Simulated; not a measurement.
# How long does CCSD(T) take for ReS4?

ReS4 has 5 atoms, and is taken here as neutral and with spin multiplicity 2. A run at the CCSD(T)/def2-SVPD level (143 basis functions) finished in 2.1 min, on 4 threads of an Arm Neoverse V1, building on an earlier run. Every run below took under five minutes.

Neighbour distances: Re–S 2.15 Å. Single points, computed with an electronic-structure code. Settings: unrestricted; no search from other starts; core potential; started from an earlier run. Hardware for each run: 4 threads of an Arm Neoverse V1.

| Method | Basis | Energy (hartree) | Correlation energy (hartree) | Wall time | Notes |
| --- | --- | --- | --- | --- | --- |
| PBE-D4 | def2-TZVPD (227 functions) | −1670.67772 | – | 22 s |  |
| r²SCAN-D4 | def2-TZVPD (227 functions) | −1671.21944 | – | 2.2 min |  |
| PBE0-D4 | def2-TZVPD (227 functions) | −1670.69976 | – | 55 s |  |
| CCSD(T) | def2-SVPD (143 functions) | −1668.22661 | −1.02344 | 2.1 min | 20 frozen orbitals |

No ratio to PBE-D4/def2-TZVPD is drawn for r²SCAN-D4/def2-TZVPD, PBE0-D4/def2-TZVPD or CCSD(T)/def2-SVPD, because of different settings or a start from an earlier run. ⟨S²⟩ of the unrestricted determinant reaches 2.05, against 0.75 for a pure spin state. The T1 diagnostic reaches 0.075, so coupled cluster is less dependable here than usual.

The CCSD(T)/def2-SVPD run was launched with `dft run in.yaml --threads 4 --pin off --events-out ev --progress --plain --max-ram 3916MiB`.

Times are wall-clock times, each measured once on a shared host, where other jobs can slow it. The program was a development build of December 2026, and later builds may differ in speed. The results hold for the settings shown, and need not be converged.
